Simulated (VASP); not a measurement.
# What PBE and r²SCAN cost for UIrGa5

The system is a crystal of composition UIrGa5. A run at the r²SCAN level (7 atoms, 8×8×4 k mesh) finished in 7.4 min in VASP, with 4 MPI ranks on an Intel Xeon Platinum 8488C (Sapphire Rapids).

Cell: 7 atoms, space group P4/mmm, edges of 4.350, 4.350 and 6.739 Å, angles of 90°, 18.22 Å³ per atom. Single point with forces, stress, populations and fields on a grid, computed with VASP 6.6.1. Settings: plane waves to 500 eV with PAW (Ga_d, Ir, U); a 4×4×4 k mesh; spin-polarised. PBE took 4.2 min with 1 MPI rank on an Intel Xeon Platinum 8488C (Sapphire Rapids). Result: no gap, pressure −0.2 GPa, largest force 0.017 eV/Å, net moment 0.13 μB.

Another cell: 7 atoms, space group P4/mmm, edges of 4.315, 4.315 and 6.858 Å, angles of 90°, 18.24 Å³ per atom. Single point with forces and stress, computed with VASP 6.6.1. Settings: plane waves to 800 eV with PAW (Ga_d, Ir, U); an 8×8×4 k mesh; no spin polarisation. r²SCAN took 7.4 min with 4 MPI ranks on an Intel Xeon Platinum 8488C (Sapphire Rapids). Result: no gap, pressure −3.1 GPa, largest force 0.305 eV/Å.

The time of r²SCAN includes a first step with PBE, which took 2.9 min. A busy host probably lengthened the run of r²SCAN.

Each step of the r²SCAN run was launched with `mpirun -np 4 vasp_std > vasp.out`.

Times are wall-clock times, each measured once on a host shared with other jobs, which makes it rough. Some runs may not have reached the lowest state. The results hold for the settings shown, and need not be converged.
